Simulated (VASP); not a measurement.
# Cs4Hg: results and run times by method

The system is a periodic cell of composition Cs4Hg. A run at the r²SCAN level (5 atoms, 6×6×6 k mesh) took 30 min in VASP, with 1 MPI rank on an AMD EPYC (Zen 5).

Cell: 5 atoms, edges of 7.742 Å, angles of 89.8°, 92.82 Å³ per atom. Single points with forces and stress, run with VASP 6.6.1. Settings: a 6×6×6 k mesh; no spin polarisation.

| Method | Basis | Gap (eV) | Pressure (GPa) | Wall time | Hardware |
| --- | --- | --- | --- | --- | --- |
| PBE | PAW (Cs_sv, Hg), 500 eV | none | 0.0 | 5.6 min | 1 MPI rank, Intel Xeon Platinum 8259CL (Cascade Lake) |
| r²SCAN | PAW (Cs_sv, Hg), 550 eV | none | 0.0 | 30 min | 1 MPI rank, AMD EPYC (Zen 5) |

No cost ratio is given, since the runs differ in hardware and settings. The time of r²SCAN includes a first step with PBE, which took 6.7 min.

Each step of the r²SCAN run was launched with `mpirun -np 1 vasp_std > vasp.out`.

Times are wall-clock times, each measured once on a host shared with other jobs, which makes it rough. The results hold for the settings shown, and need not be converged.
